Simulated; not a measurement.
Timings for NaHf7O16: PBE, HSE06 and more

The system is a supercell of composition NaHf7O16 with a charge of −2 per cell. A run at the HSE06 level (24 atoms, 1×1×1 shifted k mesh) took 56 s, on 8 threads of an Intel Xeon 6975P-C (Granite Rapids), building on an earlier run. Every run below took under a minute.

Cell: 24 atoms, edges of 7.471, 6.784 and 7.336 Å, angles of 63.8°, 65.7° and 61.7°, 11.83 Å³ per atom. Single points with forces, run with an electronic-structure code. Settings: a 1×1×1 shifted k mesh; spin-polarised; total moment held. Hardware for each run: 8 threads of an Intel Xeon 6975P-C (Granite Rapids).

Method  Basis                         Gap (eV)  Largest force (eV/Å)  Net moment (μB)  Wall time  Notes
PBE     PAW (an earlier set), 550 eV  0.20      0.020                 1.00             5.5 s
r²SCAN  PAW (an earlier set), 500 eV  0.27      0.181                 1.00             8.8 s
HSE06   PAW (an earlier set), 420 eV  0.95      0.681                 1.00             56 s       started from an earlier run; also populations, field gradients and analysis of states

No ratio to PBE is drawn for r²SCAN or HSE06, since the runs differ in settings. At one k point in this cell, the results of HSE06 may be off.

The HSE06 run was launched with:
    dft run input.yaml --threads 8 --pin off --max-ram 18841MiB --backend cpu --events-out ev --progress --plain --runs-dir out

Times are wall-clock times, each measured once on a shared host, where other jobs can slow it. The times of the program are those of a development build of December 2026. With spin, its times can include a search for a lower state. Gaps lie between the cell's highest filled and lowest empty level on the k mesh. The 1×1×1 mesh is coarse, and a denser one would cost more. The results hold for the settings shown, and need not be converged.
